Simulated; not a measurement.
# What ωB97 and B2PLYP cost for CH6BInSSe

CH6BInSSe has 11 atoms, and is taken here with a charge of +1 and with spin multiplicity 2. A run at the B2PLYP/def2-mTZVP level (150 basis functions) took 15 s, on 4 threads of an Arm Neoverse V1. Every run below took under five minutes.

Neighbour distances include: In–Se 2.54 Å, In–C 2.14 Å, B–Se 1.93 Å, B–S 1.78 Å. Single points with forces, run with an electronic-structure code. Settings: unrestricted; scalar-relativistic. Each one ran with 4 threads of an Arm Neoverse V1.

| Method | Basis | Energy (hartree) | Wall time | Notes |
| --- | --- | --- | --- | --- |
| ωB97 | x2c-TZVPPall (296 functions) | −8777.31926 | 84 s |  |
| B2PLYP | def2-mTZVP (150 functions) | −3078.28104 | 15 s | 20 frozen orbitals; density fitting; core potential |

No cost ratio is given, since the runs differ in settings.

The B2PLYP/def2-mTZVP run was launched with `dft run in.yaml --threads 4 --pin off --events-out ev --progress --plain --max-ram 10444MiB`.

Each time is the wall time of a single run on a shared host, where other jobs can slow it. The program was a development build of December 2026, and later builds may differ in speed. Unless noted, its times include a search for a lower state from other starts. The results hold for the settings shown, and need not be converged.
